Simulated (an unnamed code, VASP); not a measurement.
# LuGaAs2: results and run times by method

The system is a crystal of composition LuGaAs2. A run at the HSE06 level (4 atoms, 4×4×4 k mesh) finished in 59 s in the unnamed code, on 4 threads of an Arm Neoverse N1.

Cell: 4 atoms, space group R-3m, edges of 6.806 Å, angles of 33.3°, 21.16 Å³ per atom. Single points with forces and stress, computed with the unnamed code. Settings: no spin polarisation.
- PBE (plane waves to 420 eV with PAW; 6×6×6 mesh; also fields on a grid): 6.2 s on 4 threads of an Arm Neoverse N1; no gap, pressure 2.1 GPa, largest force 0.091 eV/Å
- r²SCAN (plane waves to 500 eV with PAW; 8×8×8 mesh; also bands on a path): 40 s on 2 threads of an Arm Neoverse N1; no gap, pressure 0.0 GPa, largest force 0.002 eV/Å
- HSE06 (plane waves to 420 eV with PAW; 4×4×4 mesh): 59 s on 4 threads of an Arm Neoverse N1; no gap, pressure 0.4 GPa, largest force 0.236 eV/Å

No ratio to PBE is drawn for r²SCAN or HSE06, since the runs differ in hardware or settings.

Starting cell: 4 atoms, space group R-3m, edges of 6.856 Å, angles of 32.5°, 20.72 Å³ per atom. Relaxation of cell and atoms, run with VASP 6.6.1. Settings: plane waves to 660 eV with PAW (As, Ga_d, Lu); an 8×8×8 k mesh; no spin polarisation; r²SCAN+rVV10. Result: relaxed volume 20.99 Å³/atom, no gap.

The HSE06 run was launched with `dft run input.yaml --threads 4 --pin off --max-ram 3686MiB --backend cpu --events-out ev --progress --plain --runs-dir out`.

Times are wall-clock times, each measured once on a host shared with other jobs, which makes it rough. The unnamed code was a development build of December 2026, and later builds may differ in speed. The 4×4×4 mesh is coarse, and a denser one would cost more. The results hold for the settings shown, and need not be converged.
